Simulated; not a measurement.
# Ga2P at 3 levels of theory: results, times and hardware

Ga2P has 3 atoms, and is taken here with a charge of −1 and with spin multiplicity 3, which need not be its ground state. A run at the PBE0-D4/def2-TZVPD level (151 basis functions) finished in 7.5 s, on 4 threads of an Arm Neoverse V1.

Neighbour distances: Ga–P 2.21 to 2.38 Å. Single points, computed with an electronic-structure code. Settings: def2-TZVPD (151 functions); unrestricted; no search from other starts. Hardware for each run: 4 threads of an Arm Neoverse V1.
- PBE-D4 (started from an earlier run): 3.5 s; energy −4190.36919 hartree
- r²SCAN-D4 (started from an earlier run): 10 s; energy −4191.04582 hartree
- PBE0-D4: 7.5 s; energy −4190.46095 hartree

No ratio to PBE-D4 is drawn for r²SCAN-D4 or PBE0-D4, because of different settings or a start from an earlier run. The highest filled level lies above zero in at least one run, where the extra charge is then held only by the finite basis.

The PBE0-D4 run was launched with `dft run in.yaml --threads 4 --pin off --events-out ev --progress --plain --max-ram 3916MiB`.

Times are wall-clock times, each measured once on a shared host, where other jobs can slow it. The times of the program are those of a development build of December 2026. Results belong to these settings; their convergence is not shown here.
